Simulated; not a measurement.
# The cost of calculations on CH3FISi

CH3FISi (SMILES C[Si](F)I) has 7 atoms, and is taken here as neutral and with spin multiplicity 2. A run at the CCSD(T)/def2-SVP level (87 basis functions) took 2.1 min, on 1 thread of an Arm Neoverse V2. Every run below took under five minutes.

Neighbour distances: Si–I 2.45 Å, Si–F 1.60 Å, Si–C 1.86 Å, C–H 1.09 Å. Single points, computed with an electronic-structure code. Settings: def2-SVP (87 functions); unrestricted; core potential. Each one ran with 1 thread of an Arm Neoverse V2.

| Method | Energy (hartree) | Correlation energy (hartree) | Wall time | Notes |
| --- | --- | --- | --- | --- |
| BLYP | −726.71128 | – | 11 s |  |
| PBE | −726.49530 | – | 11 s |  |
| r²SCAN | −726.83509 | – | 30 s |  |
| HF | −724.50963 | – | 4.5 s |  |
| B3LYP | −726.92080 | – | 17 s |  |
| BHLYP | −726.69721 | – | 17 s |  |
| PBE0 | −726.55828 | – | 17 s |  |
| MP2 | −725.03211 | −0.52249 | 4.8 s | 11 frozen orbitals |
| CCSD(T) | −725.07659 | −0.56696 | 2.1 min | 11 frozen orbitals |

No ratio to PBE is drawn for the higher levels, because of different settings or searches for a lower state. MP2 gives 92 % of the correlation energy of CCSD(T).

The CCSD(T) run was launched with `dft run job.yaml --threads 1 --pin off --max-ram 2610MiB --events-out events.jsonl --progress --plain --runs-dir runs`.

Times are wall-clock times, each measured once on a host shared with other jobs, which makes it rough. The times of the program are those of a development build of December 2026. Unless noted, its times include a search for a lower state from other starts. Results belong to these settings; their convergence is not shown here.
